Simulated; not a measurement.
# How long does CCSD(T) take for Si2H4S?

Si2H4S has 7 atoms, and is taken here as neutral and with spin multiplicity 1. A run at the CCSD(T)/def2-TZVPP level (182 basis functions) needed 24 s, on 2 threads of an Arm Neoverse V1. Every run below took under a minute.

Neighbour distances: Si–S 2.36 Å, Si–Si 2.19 Å, S–H 1.35 Å, Si–H 1.49 to 1.50 Å. Single points, computed with an electronic-structure code. Settings: def2-TZVPP (182 functions). Each one ran with 2 threads of an Arm Neoverse V1.

| Method | Energy (hartree) | Correlation energy (hartree) | HOMO–LUMO gap (eV) | Wall time | Notes |
| --- | --- | --- | --- | --- | --- |
| PBE-D4 | −979.06505 | – | – | 1.9 s |  |
| r²SCAN-D4 | −979.44310 | – | – | 4.1 s |  |
| B3LYP-D4 | −979.59777 | – | – | 2.5 s |  |
| PBE0-D4 | −979.14644 | – | 4.05 | 2.7 s |  |
| ωB97M-V | −979.44766 | – | – | 8.5 s |  |
| CCSD(T) | −978.15259 | −0.50222 | – | 24 s | 15 frozen orbitals |

With matching settings and hardware, r²SCAN-D4 took about 2.2 times as long as PBE-D4, ωB97M-V about 4.6 times and CCSD(T) about 13 times.

The CCSD(T) run was launched with `dft run in.yaml --threads 2 --pin off --events-out ev --progress --plain --max-ram 4352MiB`.

Times are wall-clock times, each measured once on a host shared with other jobs, which makes it rough. The times of the program are those of a development build of December 2026. Unless noted, its times include a search for a lower state from other starts. Results belong to these settings; their convergence is not shown here.
